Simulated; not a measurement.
# What PBE and CCSD(T) cost for Cs3H3

Cs3H3 has 6 atoms, and is taken here with a charge of −1 and with spin multiplicity 2. A run at the CCSD(T)/def2-TZVPD level (123 basis functions) took 95 s, on 4 threads of an Arm Neoverse V2, building on an earlier run.

Neighbour distances: Cs–Cs 5.10 to 5.12 Å, Cs–H 2.78 Å. Single points, run with an electronic-structure code. Settings: def2-TZVPD (123 functions); unrestricted; no search from other starts; core potential; started from an earlier run. Hardware for each run: 4 threads of an Arm Neoverse V2.

| Method | Energy (hartree) | Correlation energy (hartree) | Wall time | Notes |
| --- | --- | --- | --- | --- |
| PBE-D4 | −62.24298 | – | 9.0 s | also forces |
| r²SCAN-D4 | −62.23965 | – | 17 s |  |
| HF | −61.23514 | – | 2.4 s |  |
| PBE0-D4 | −62.21782 | – | 15 s |  |
| ωB97M-V | −61.97914 | – | 81 s |  |
| CCSD(T) | −61.66602 | −0.43088 | 95 s | no frozen orbitals |

No ratio to PBE-D4 is drawn for the higher levels, since the runs differ in settings. The highest filled level lies above zero in at least one run, where the extra charge is then held only by the finite basis.

The CCSD(T) run was launched with `dft run in.yaml --threads 4 --pin off --events-out ev --progress --plain --max-ram 3916MiB`.

Times are wall-clock times, each measured once on a shared host, where other jobs can slow it. The program was a development build of December 2026, and later builds may differ in speed. Results belong to these settings; their convergence is not shown here.
